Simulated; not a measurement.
# Timings for C8H11N: r²SCAN, PBE0 and more

C8H11N (SMILES C=CN=C1C=CCCC1) has 20 atoms, and is taken here as neutral and with spin multiplicity 1. A run at the PBE0-D4/def2-TZVP level (345 basis functions) finished in 5.4 s, on 4 threads of an AMD EPYC 7R43 (Zen 3). Every run below took under ten seconds.

Neighbour distances: C–N 1.27 to 1.37 Å, C–C 1.33 to 1.53 Å, C–H 1.07 to 1.10 Å. Single points, run with an electronic-structure code. Each run used 4 threads of an AMD EPYC 7R43 (Zen 3).

| Method | Basis | Energy (hartree) | Wall time | Notes |
| --- | --- | --- | --- | --- |
| r²SCAN-D4 | def2-SVP (181 functions) | −365.68901 | 2.0 s | no search from other starts |
| HF | STO-3G (56 functions) | −359.30722 | 0.30 s |  |

No cost ratio is given, since the runs differ in settings.

Another geometry was used too. Neighbour distances: C–N 1.29 to 1.39 Å, C–C 1.35 to 1.54 Å, C–H 1.09 to 1.11 Å. Single point, computed with an electronic-structure code. Settings: def2-TZVP (345 functions). PBE0-D4 took 5.4 s on 4 threads of an AMD EPYC 7R43 (Zen 3). Result: energy −365.88238 hartree.

The PBE0-D4/def2-TZVP run was launched with `dft run input.yaml --threads 4 --pin off --max-ram 8700MiB --events-out events.jsonl --progress --plain --runs-dir runs`.

Each time is the wall time of a single run on a host shared with other jobs, which makes it rough. The times of the program are those of a development build of December 2026. Unless noted, its times include a search for a lower state from other starts. Results belong to these settings; their convergence is not shown here.
